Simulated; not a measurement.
The cost of calculations on GaSiH2Cl2

GaSiH2Cl2 has 6 atoms, and is taken here with a charge of +1 and with spin multiplicity 1. A run at the CCSD(T)/def2-SVP level (96 basis functions) needed 8.1 s, on 1 thread of an Arm Neoverse V1.

Neighbour distances: Si–Cl 2.11 Å, Si–H 1.47 Å. No bond of normal length joins SiH2Cl2 and Ga, which come within 2.91 Å. Single points, computed with an electronic-structure code. Hardware for each run: 1 thread of an Arm Neoverse V1.

Method   Basis                       Energy (hartree)  Correlation energy (hartree)  HOMO–LUMO gap (eV)  Wall time  Notes
PBE0     def2-TZVPD (207 functions)  −3135.16683       –                             6.87                20 s       also forces
MP2      def2-TZVPP (202 functions)  −3132.95214       −0.67959                      –                   9.3 s      24 frozen orbitals
CCSD(T)  def2-SVP (96 functions)     −3132.19406       −0.59039                      –                   8.1 s      24 frozen orbitals

No ratio to PBE0/def2-TZVPD is drawn for MP2/def2-TZVPP or CCSD(T)/def2-SVP, since the runs differ in settings.

The CCSD(T)/def2-SVP run was launched with:
    dft run input.yaml --threads 1 --pin off --max-ram 2610MiB --events-out events.jsonl --progress --plain --runs-dir runs

Times are wall-clock times, each measured once on a host shared with other jobs, which makes it rough. The times of the program are those of a development build of December 2026. Unless noted, its times include a search for a lower state from other starts. The results hold for the settings shown, and need not be converged.
